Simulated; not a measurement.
# What LDA and CCSD(T) cost for AlSiH4SF

AlSiH4SF has 8 atoms, and is taken here as neutral and with spin multiplicity 1. A run at the CCSD(T)/def2-TZVPP level (213 basis functions) needed 60 s, on 2 threads of an Arm Neoverse V2. Every run below took under five minutes.

Neighbour distances include: Si–S 2.29 Å, Al–S 2.53 Å, Al–Si 2.40 Å, Si–F 1.60 Å. Single points, computed with an electronic-structure code. Hardware for each run: 2 threads of an Arm Neoverse V2.

| Method | Basis | Energy (hartree) | Correlation energy (hartree) | HOMO–LUMO gap (eV) | Dipole (D) | Wall time | Notes |
| --- | --- | --- | --- | --- | --- | --- | --- |
| LDA | def2-TZVPP (213 functions) | −1028.26616 | – | 4.16 | – | 1.4 s |  |
| revPBE-D4 | def2-TZVPP (213 functions) | −1032.30731 | – | 4.32 | – | 2.3 s |  |
| B97M-V | def2-TZVPP (213 functions) | −1032.24736 | – | 4.69 | – | 10 s |  |
| r²SCAN-D4 | def2-TZVPP (213 functions) | −1032.39084 | – | 4.76 | 0.37 | 6.0 s | also forces |
| HSE06-D4 | def2-TZVPP (213 functions) | −1032.01907 | – | 5.43 | – | 3.7 s |  |
| PBE0-D4 | def2-TZVPP (213 functions) | −1032.04373 | – | 6.20 | – | 3.5 s |  |
| r²SCANh-D4 | def2-TZVPP (213 functions) | −1032.37974 | – | 5.45 | – | 6.0 s |  |
| B2PLYP | def2-TZVPP (213 functions) | −1032.08916 | – | – | – | 5.5 s | 16 frozen orbitals |
| MP2 | def2-QZVPP (387 functions) | −1031.01889 | −0.68982 | – | – | 17 s | 16 frozen orbitals |
| RPA@PBE | def2-TZVPP (213 functions) | −1031.32089 | −1.08487 | – | – | 4.6 s | 16 frozen orbitals |
| CCSD(T) | def2-TZVPP (213 functions) | −1031.00174 | −0.70491 | – | – | 60 s | 16 frozen orbitals |

At the same numerical settings on the same kind of machine, B2PLYP/def2-TZVPP took about 3.9 times as long as LDA/def2-TZVPP, RPA@PBE/def2-TZVPP about 3.3 times and CCSD(T)/def2-TZVPP about 43 times. No ratio to LDA/def2-TZVPP is drawn for r²SCAN-D4/def2-TZVPP or MP2/def2-QZVPP, since the runs differ in settings.

The CCSD(T)/def2-TZVPP run was launched with `dft run in.yaml --threads 2 --pin off --events-out ev --progress --plain --max-ram 4352MiB`.

Each time is the wall time of a single run on a shared host, where other jobs can slow it. The times of the program are those of a development build of December 2026. Unless noted, its times include a search for a lower state from other starts. Results belong to these settings; their convergence is not shown here.
